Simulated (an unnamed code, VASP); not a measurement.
The cost of calculations on BeF2

The system is a crystal of composition BeF2. A run at the G₀W₀@PBE level (3 atoms, 6×6×6 k mesh) finished in 5.2 s in the unnamed code, on one NVIDIA H100 GPU and 2 threads of an AMD EPYC 7R13 (Zen 3).

Cell: 3 atoms, space group Fm-3m, edges of 3.198 Å, angles of 60°, 7.71 Å³ per atom. Single points, run with the unnamed code. Settings: a 6×6×6 k mesh; no spin polarisation.

Method      Basis                                Gap (eV)  Pressure (GPa)  Correlation energy (eV/atom)  Wall time  Hardware                                            Notes
PBE         PAW, 420 eV                          6.41      5.0             –                             0.36 s     4 threads, Arm Neoverse N1                          also forces and stress
r²SCAN      PAW, 500 eV                          7.34      0.0             –                             0.62 s     4 threads, Arm Neoverse V1                          also forces, stress and fields on a grid
HF          PAW, 420 eV                          18.90     −1.6            –                             20 s       2 threads, Arm Neoverse V1                          also forces, stress and bands on a path
HSE06       PAW, 420 eV                          8.57      −0.7            –                             8.4 s      4 threads, Arm Neoverse V1                          also forces, stress and bands on a path
PBE0        PAW, 420 eV                          9.33      −0.8            –                             19 s       2 threads, Arm Neoverse V1                          also forces, stress and bands on a path
RPA@PBE     norm-conserving potentials, 1800 eV  –         –               −9.272                        4.2 min    1 × NVIDIA H100 + 2 threads, AMD EPYC 7R13 (Zen 3)  response to 334 eV, extrapolated
G₀W₀@HSE06  PAW, 420 eV                          10.59     –               –                             9.3 s      1 × NVIDIA H100 + 2 threads, AMD EPYC 7R13 (Zen 3)  126 empty bands; screening to 180 eV; contour deformation
G₀W₀@LDA    PAW, 420 eV                          9.58      –               –                             13 s       2 threads, Arm Neoverse V1                          86 empty bands; screening to 140 eV; contour deformation
G₀W₀@PBE    PAW, 420 eV                          9.78      –               –                             5.2 s      1 × NVIDIA H100 + 2 threads, AMD EPYC 7R13 (Zen 3)  245 empty bands; screening to 260 eV; contour deformation

On like hardware and at like settings, PBE0 took about as long as HF. No ratio to HF is drawn for the other higher levels, since the runs differ in hardware or settings. The gap is 2.16 eV wider with HSE06 than with PBE. The 10.59 eV of G₀W₀@HSE06 is a quasiparticle gap; its starting point has 8.57 eV.

The starting cell is the same as above. Relaxations of cell and atoms, computed with VASP 6.6.1. Settings: plane waves to 600 eV with PAW (Be, F); no spin polarisation.

Method  k mesh    Relaxed volume (Å³/atom)  Gap (eV)
PBE     10×10×10  7.93                      6.15
HSE06   6×6×6     7.65                      8.59

Starting cell: 3 atoms, space group Fm-3m, edges of 3.232 Å, angles of 60°, 7.95 Å³ per atom. Relaxations of cell and atoms, computed with the unnamed code. Further output: fields on a grid. Settings: an 8×8×8 k mesh; no spin polarisation. Each run used 2 threads of an Arm Neoverse V1.

Method  Basis        Relaxed volume (Å³/atom)  Gap (eV)  Wall time
LDA     PAW, 420 eV  7.41                      6.63      2.8 s
r²SCAN  PAW, 500 eV  7.71                      7.34      5.3 s

No cost ratio is given, since the runs differ in settings.

The r²SCAN (relaxation) run was launched with:
    dft run input.yaml --threads 2 --pin off --max-ram 2211MiB --backend cpu --events-out ev --progress --plain --runs-dir out

Times are wall-clock times, each measured once on a shared host, where other jobs can slow it. Other jobs may have used the GPU too. The unnamed code was a development build of December 2026, and later builds may differ in speed. Gaps are read on the k mesh, which can miss the band edges. Results belong to these settings; their convergence is not shown here.
